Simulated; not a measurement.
# Timings for HfZn16Si15P32: r²SCAN and HSE06

The system is a supercell of composition HfZn16Si15P32 with a charge of −1 per cell. A run at the HSE06 level (64 atoms, 1×1×1 shifted k mesh) finished in 36 s, on one NVIDIA GB200 GPU and 8 threads of an Arm Neoverse V2. Every run below took under a minute.

Cell: 64 atoms, edges of 10.705, 10.705 and 10.445 Å, angles of 90°, 18.70 Å³ per atom. Single points with forces, populations and analysis of states, computed with an electronic-structure code. Settings: a 1×1×1 shifted k mesh; spin-polarised; symmetry off. Each one ran with one NVIDIA GB200 GPU and 8 threads of an Arm Neoverse V2.
- r²SCAN (plane waves to 500 eV with PAW): 6.5 s; gap 0.29 eV, largest force 0.171 eV/Å, net moment 1.00 μB
- HSE06 (plane waves to 420 eV with PAW): 36 s; largest force 0.379 eV/Å

No cost ratio is given, since the runs differ in settings. At one k point in this cell, the results of HSE06 may be off.

The HSE06 run was launched with `dft run in.yaml --threads 8 --pin off --max-ram 118750MiB --runs-dir r --events-out ev --progress --plain --backend cuda --devices 0, --max-vram 170GiB`.

Each time is the wall time of a single run on a shared host, where other jobs can slow it. Other jobs may have used the GPU too. The program was a development build of December 2026, and later builds may differ in speed. With spin, its times can include a search for a lower state. Gaps lie between the cell's highest filled and lowest empty level on the k mesh. The results hold for the settings shown, and need not be converged.
